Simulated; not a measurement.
# What PBE and RPA@PBE cost for Au2Ag

Au2Ag has 3 atoms, and is taken here with a charge of −1 and with spin multiplicity 5, which need not be its ground state. A run at the RPA@PBE/def2-TZVPD level (126 basis functions) finished in 14 s, on 4 threads of an Arm Neoverse V2, building on an earlier run. Every run below took under a minute.

Neighbour distances: Au–Ag 2.84 Å. Single points, run with an electronic-structure code. Settings: def2-TZVPD (126 functions); unrestricted; no search from other starts; core potential; started from an earlier run. Each run used 4 threads of an Arm Neoverse V2.

| Method | Energy (hartree) | Correlation energy (hartree) | Wall time | Notes |
| --- | --- | --- | --- | --- |
| PBE-D4 | −418.49871 | – | 8.0 s |  |
| r²SCAN-D4 | −418.56299 | – | 17 s |  |
| HF | −415.66414 | – | 7.0 s |  |
| B3LYP-D4 | −418.55962 | – | 14 s |  |
| HSE06-D4 | −418.38225 | – | 14 s |  |
| r²SCAN0-D4 | −418.40243 | – | 19 s |  |
| B2PLYP | −417.85260 | – | 59 s | no frozen orbitals |
| RPA@PBE | −417.28351 | −1.70365 | 14 s | no frozen orbitals |

No ratio to PBE-D4 is drawn for the higher levels, because of a start from an earlier run. The highest filled level lies above zero in at least one run, where the extra charge is then held only by the finite basis.

The RPA@PBE run was launched with `dft run in.yaml --threads 4 --pin off --events-out ev --progress --plain --max-ram 3916MiB`.

Each time is the wall time of a single run on a shared host, where other jobs can slow it. The program was a development build of December 2026, and later builds may differ in speed. Results belong to these settings; their convergence is not shown here.
